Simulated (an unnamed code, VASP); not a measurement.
# CuN at 3 levels of theory: results, times and hardware

The system is a crystal of composition CuN. A run at the HSE06 level (2 atoms, 7×7×7 k mesh) needed 25 min in VASP, with 4 MPI ranks on an Intel Xeon Platinum 8259CL (Cascade Lake).

Cell: 4 atoms, space group Fm-3m, edges of 4.935 Å, angles of 33.6°, 8.18 Å³ per atom. Single points with populations, run with VASP 6.6.1. Settings: spin-polarised. Hardware for each run: 1 MPI rank on an Intel Xeon Platinum 8375C (Ice Lake).
- PBE+U (plane waves to 600 eV with PAW (Cu, N); 7×7×7 mesh; U = 4.8 eV on Cu): 3.8 min; no gap, pressure 21.7 GPa
- r²SCAN+U (plane waves to 660 eV with PAW (Cu, N); 7×7×7 shifted mesh; U = 2.93 eV on Cu): 16 min; no gap, pressure 17.3 GPa

No ratio is drawn from the two times, since the runs differ in settings. The time of r²SCAN+U includes a first step with PBE, which took 3.6 min.

Starting cell: 2 atoms, space group Fm-3m, edges of 3.116 Å, angles of 60°, 10.69 Å³ per atom. Relaxation of cell and atoms, computed with the unnamed code. Further output: populations. Settings: plane waves to 500 eV with PAW; an 8×8×8 k mesh; spin-polarised; r²SCAN+U (U = 4 eV on Cu). Result: relaxed volume 8.97 Å³/atom, no gap, net moment 0.44 μB.

Another cell: 2 atoms, space group Fm-3m, edges of 2.972 Å, angles of 60°, 9.28 Å³ per atom. Single point with populations, computed with VASP 6.6.1. Settings: plane waves to 520 eV with PAW (Cu, N); a 7×7×7 k mesh; spin-polarised. HSE06 took 25 min with 4 MPI ranks on an Intel Xeon Platinum 8259CL (Cascade Lake). Result: no gap, pressure −9.2 GPa.

The time of HSE06 includes a first step with PBE, which took 6.3 s.

Each step of the HSE06 run was launched with `mpirun -np 4 vasp_std > vasp.out`.

Each time is the wall time of a single run on a shared host, where other jobs can slow it. The unnamed code was a development build of December 2026. Some runs may not have reached the lowest state. Results belong to these settings; their convergence is not shown here.
